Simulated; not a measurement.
How long does PBE0 take for CH2AlNO?

CH2AlNO has 6 atoms, and is taken here as neutral and with spin multiplicity 3, which need not be its ground state. A run at the PBE0-D4/def2-TZVP level (142 basis functions) took 2.9 s, on 2 threads of an AMD EPYC 7R13 (Zen 3). Every run below took under ten seconds.

Neighbour distances: Al–N 1.77 Å, C–O 1.17 Å, C–N 1.20 Å, Al–H 1.57 Å. Single points, computed with an electronic-structure code. Settings: def2-TZVP (142 functions); unrestricted; no search from other starts. Each one ran with 2 threads of an AMD EPYC 7R13 (Zen 3).

Method     Energy (hartree)  Wall time  Notes
PBE-D4     −411.35047        2.1 s      started from an earlier run
r²SCAN-D4  −411.55266        4.1 s      started from an earlier run
PBE0-D4    −411.35074        2.9 s

No ratio to PBE-D4 is drawn for r²SCAN-D4 or PBE0-D4, because of different settings or a start from an earlier run.

The PBE0-D4 run was launched with:
    dft run in.yaml --threads 2 --pin off --events-out ev --progress --plain --max-ram 32768MiB --backend cpu

Each time is the wall time of a single run on a shared host, where other jobs can slow it. The times of the program are those of a development build of December 2026. The results hold for the settings shown, and need not be converged.
